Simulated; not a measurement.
# What PBE and G₀W₀@PBE cost for CsBr

The system is a crystal of composition CsBr. A run at the G₀W₀@PBE level (4 atoms, 6×6×2 k mesh) finished in 3.8 min, on 2 threads of an Arm Neoverse V2.

Cell: 4 atoms, space group P6_3/mmc, edges of 5.036, 5.036 and 8.879 Å, angles of 90°, 90° and 120°, 48.75 Å³ per atom. Single points, computed with an electronic-structure code. Settings: no spin polarisation.

| Method | Basis | k mesh | Gap (eV) | Pressure (GPa) | Wall time | Hardware | Notes |
| --- | --- | --- | --- | --- | --- | --- | --- |
| PBE | PAW, 420 eV | 6×6×4 | 4.32 | 0.4 | 22 s | 2 threads, Intel Xeon at 2.5 GHz (Skylake/Cascade Lake) | also forces, stress, bands on a path and fields on a grid |
| r²SCAN | PAW, 500 eV | 6×6×2 | 4.89 | 0.0 | 5.2 s | 4 threads, Arm Neoverse N1 | also forces and stress |
| HSE06 | PAW, 420 eV | 6×6×2 | 5.44 | 0.2 | 93 s | 4 threads, Arm Neoverse V1 | also forces, stress and bands on a path |
| PBE0 | PAW, 420 eV | 6×6×2 | 6.16 | 0.2 | 11 min | 2 threads, Intel Xeon at 2.5 GHz (Skylake/Cascade Lake) | also forces, stress and bands on a path |
| G₀W₀@PBE | PAW, 420 eV | 6×6×2 | 6.50 | – | 3.8 min | 2 threads, Arm Neoverse V2 | 316 empty bands; screening to 80 eV; contour deformation |

No ratio to PBE is drawn for the higher levels, since the runs differ in hardware or settings. The 6.50 eV of G₀W₀@PBE is a quasiparticle gap; its starting point has 4.32 eV.

Starting cell: 4 atoms, space group P6_3/mmc, edges of 5.102, 5.102 and 8.959 Å, angles of 90°, 90° and 120°, 50.49 Å³ per atom. Relaxations of cell and atoms, run with an electronic-structure code. Settings: a 6×6×4 k mesh; no spin polarisation. Hardware for each run: 2 threads of an Intel Xeon at 2.5 GHz (Skylake/Cascade Lake).

| Method | Basis | Relaxed volume (Å³/atom) | Gap (eV) | Wall time | Notes |
| --- | --- | --- | --- | --- | --- |
| PBEsol | PAW, 420 eV | 46.41 | 4.29 | 36 s |  |
| r²SCAN | PAW, 500 eV | 48.75 | 4.89 | 74 s | also fields on a grid |

No ratio is drawn from the two times, since the runs differ in settings.

The G₀W₀@PBE run was launched with `dft run input.yaml --threads 2 --pin off --max-ram 3686MiB --backend cpu --events-out ev --progress --plain --runs-dir out`.

Each time is the wall time of a single run on a shared host, where other jobs can slow it. The times of the program are those of a development build of December 2026. Gaps are read on the k mesh, which can miss the band edges. Results belong to these settings; their convergence is not shown here.
